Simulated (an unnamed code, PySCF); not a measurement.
Timings for C3H5BF2: CCSD(T) and more

C3H5BF2 (SMILES FB(F)C1CC1) has 11 atoms, and is taken here as neutral and with spin multiplicity 1. A run at the CCSD(T)/def2-TZVPP level (256 basis functions) finished in 3.9 min in the unnamed code, on 4 threads of an Arm Neoverse V1.

Neighbour distances: B–F 1.32 to 1.33 Å, C–C 1.48 to 1.52 Å, B–C 1.53 Å, C–H 1.08 Å. Single points, computed with the unnamed code. Each one ran with 4 threads of an Arm Neoverse V1.

Method     Basis                       Energy (hartree)  Correlation energy (hartree)  HOMO–LUMO gap (eV)  Dipole (D)  Wall time  Notes
LDA        def2-TZVPP (256 functions)  −339.47023        –                             6.72                –           1.2 s
revPBE-D4  def2-TZVPP (256 functions)  −342.02171        –                             6.90                –           1.9 s
B97M-V     def2-TZVPP (256 functions)  −342.06088        –                             7.60                –           9.0 s
r²SCAN-D4  def2-TZVPP (256 functions)  −341.94603        –                             7.52                2.08        5.0 s      also forces
HSE06-D4   def2-TZVPP (256 functions)  −341.73451        –                             8.43                –           3.2 s
LC-ωPBE    def2-TZVPP (256 functions)  −341.91055        –                             14.34               –           2.7 s
PBE0-D4    def2-TZVPP (256 functions)  −341.75184        –                             9.22                –           2.8 s
B2PLYP     def2-TZVPP (256 functions)  −341.87562        –                             –                   –           5.5 s      6 frozen orbitals
MP2        def2-QZVPP (492 functions)  −341.52125        −1.17472                      –                   –           23 s       6 frozen orbitals
RPA@PBE    def2-TZVPP (256 functions)  −341.97887        −1.70774                      –                   –           6.0 s      6 frozen orbitals
CCSD(T)    def2-TZVPP (256 functions)  −341.48855        −1.15711                      –                   –           3.9 min    6 frozen orbitals

With matching settings and hardware, B2PLYP/def2-TZVPP took about 4.6 times as long as LDA/def2-TZVPP, RPA@PBE/def2-TZVPP about 5.0 times and CCSD(T)/def2-TZVPP about 200 times. No ratio to LDA/def2-TZVPP is drawn for r²SCAN-D4/def2-TZVPP or MP2/def2-QZVPP, since the runs differ in settings.

Another geometry was used too. Neighbour distances: B–F 1.32 to 1.33 Å, C–C 1.48 to 1.52 Å, B–C 1.54 Å, C–H 1.09 Å. NMR calculations, run with PySCF 2.14.0 (with in-house routines). Settings: pcSseg-2 (286 functions); density fitting. Each run used 1 thread of an Arm Neoverse V1.

Method  Mean C shielding (ppm)  Mean H shielding (ppm)  HOMO–LUMO gap (eV)
PBE     175.3                   30.54                   6.78
PBE0    181.4                   30.63                   9.14

Times are wall-clock times, each measured once on a shared host, where other jobs can slow it. The times of the unnamed code are those of a development build of December 2026. Unless noted, its times include a search for a lower state from other starts. The results hold for the settings shown, and need not be converged.
